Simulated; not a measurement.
# How long does PBE0 take for Cu3Al?

Cu3Al has 4 atoms, and is taken here as neutral and with spin multiplicity 3, which need not be its ground state. A run at the PBE0-D4/def2-TZVPD level (187 basis functions) took 8.0 s, on 4 threads of an AMD EPYC 7B13 (Zen 3). Every run below took under a minute.

Neighbour distances: Cu–Cu 2.34 to 2.63 Å, Cu–Al 2.40 to 2.48 Å. Single points, run with an electronic-structure code. Settings: def2-TZVPD (187 functions); unrestricted; no search from other starts. Each run used 4 threads of an AMD EPYC 7B13 (Zen 3).

| Method | Energy (hartree) | Wall time | Notes |
| --- | --- | --- | --- |
| PBE-D4 | −5163.19898 | 4.1 s | started from an earlier run |
| r²SCAN-D4 | −5163.97651 | 12 s | started from an earlier run |
| PBE0-D4 | −5163.18234 | 8.0 s |  |

No ratio to PBE-D4 is drawn for r²SCAN-D4 or PBE0-D4, because of different settings or a start from an earlier run.

The PBE0-D4 run was launched with `dft run in.yaml --threads 4 --pin off --events-out ev --progress --plain --max-ram 4787MiB`.

Times are wall-clock times, each measured once on a host shared with other jobs, which makes it rough. The program was a development build of December 2026, and later builds may differ in speed. The results hold for the settings shown, and need not be converged.
